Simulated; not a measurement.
# Timings for SiHBr2: PBE, CCSD(T) and more

SiHBr2 (SMILES Br[SiH+]Br) has 4 atoms, and is taken here with a charge of +1 and with spin multiplicity 1. A run at the CCSD(T)/def2-TZVPP level (152 basis functions) took 13 s, on 2 threads of an Arm Neoverse V2.

Neighbour distances: Si–Br 2.11 Å, Si–H 1.47 Å. Single points, computed with an electronic-structure code. Settings: def2-TZVPP (152 functions). Each run used 2 threads of an Arm Neoverse V2.

| Method | Energy (hartree) | Correlation energy (hartree) | HOMO–LUMO gap (eV) | Wall time | Notes |
| --- | --- | --- | --- | --- | --- |
| PBE-D4 | −5437.26441 | – | – | 1.4 s |  |
| r²SCAN-D4 | −5438.12469 | – | – | 3.1 s |  |
| B3LYP-D4 | −5438.25969 | – | – | 2.7 s |  |
| PBE0-D4 | −5437.46599 | – | 5.98 | 2.5 s |  |
| ωB97M-V | −5437.87271 | – | – | 7.5 s |  |
| CCSD(T) | −5434.83112 | −0.68451 | – | 13 s | 23 frozen orbitals |

With matching settings and hardware, r²SCAN-D4 took about 2.1 times as long as PBE-D4, ωB97M-V about 5.2 times and CCSD(T) about 9.0 times.

The CCSD(T) run was launched with `dft run in.yaml --threads 2 --pin off --events-out ev --progress --plain --max-ram 4352MiB`.

Each time is the wall time of a single run on a shared host, where other jobs can slow it. The times of the program are those of a development build of December 2026. Unless noted, its times include a search for a lower state from other starts. Results belong to these settings; their convergence is not shown here.
